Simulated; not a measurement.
# What HF and r²SCAN cost for C5H4N2S

C5H4N2S (SMILES CC#Cc1cnsn1) has 12 atoms, and is taken here as neutral and with spin multiplicity 1. A run at the r²SCAN-D4/def2-SVP level (136 basis functions) took 2.1 s, on 4 threads of an Arm Neoverse V1.

Neighbour distances: N–S 1.62 to 1.63 Å, C–N 1.31 to 1.32 Å, C–C 1.20 to 1.44 Å, C–H 1.07 to 1.09 Å. Single points, run with an electronic-structure code. Each one ran with 4 threads of an Arm Neoverse V1.

| Method | Basis | Energy (hartree) | Wall time | Notes |
| --- | --- | --- | --- | --- |
| r²SCAN-D4 | def2-SVP (136 functions) | −700.00477 | 2.1 s | no search from other starts |
| HF | STO-3G (48 functions) | −689.90081 | 0.20 s |  |

No ratio is drawn from the two times, since the runs differ in settings.

The r²SCAN-D4/def2-SVP run was launched with `dft run input.yaml --threads 4 --pin off --max-ram 7830MiB --events-out events.jsonl --progress --plain --runs-dir runs`.

Each time is the wall time of a single run on a shared host, where other jobs can slow it. The times of the program are those of a development build of December 2026. Unless noted, its times include a search for a lower state from other starts. Results belong to these settings; their convergence is not shown here.
